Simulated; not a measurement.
# What r²SCAN and CCSD(T) cost for Al2SiH2OCl

Al2SiH2OCl (SMILES [Al][O][Al]([SiH2])[Cl]) has 7 atoms, and is taken here as neutral and with spin multiplicity 2. A run at the CCSD(T)/def2-SVP level (96 basis functions) needed 13 s, on 2 threads of an Intel Xeon Platinum 8259CL (Cascade Lake).

Neighbour distances: Al–Cl 2.11 Å, Al–Si 2.37 Å, Al–O 1.70 to 1.72 Å, Si–H 1.49 Å. Single points, run with an electronic-structure code. Settings: unrestricted. Each run used 2 threads of an Intel Xeon Platinum 8259CL (Cascade Lake).

| Method | Basis | Energy (hartree) | Correlation energy (hartree) | Dipole (D) | Wall time | Notes |
| --- | --- | --- | --- | --- | --- | --- |
| PBE0 | def2-TZVPD (233 functions) | −1310.60553 | – | 1.52 | 20 s | also forces |
| MP2 | def2-TZVPP (227 functions) | −1309.17662 | −0.64604 | – | 26 s | 21 frozen orbitals |
| CCSD(T) | def2-SVP (96 functions) | −1308.56020 | −0.55452 | – | 13 s | 21 frozen orbitals |

No ratio to PBE0/def2-TZVPD is drawn for MP2/def2-TZVPP or CCSD(T)/def2-SVP, since the runs differ in settings.

Another geometry was used too. Neighbour distances: Al–Cl 2.05 Å, Al–Si 2.37 Å, Al–O 1.67 to 1.71 Å, Si–H 1.48 Å. Single point, computed with an electronic-structure code. Settings: def2-SVP (96 functions); unrestricted; no search from other starts. r²SCAN-D4 took 3.6 s on 2 threads of an Intel Xeon Platinum 8259CL (Cascade Lake). Result: energy −1310.51663 hartree.

The CCSD(T)/def2-SVP run was launched with `dft run input.yaml --threads 2 --pin off --max-ram 4350MiB --events-out events.jsonl --progress --plain --runs-dir runs`.

Each time is the wall time of a single run on a host shared with other jobs, which makes it rough. The times of the program are those of a development build of December 2026. Unless noted, its times include a search for a lower state from other starts. The results hold for the settings shown, and need not be converged.
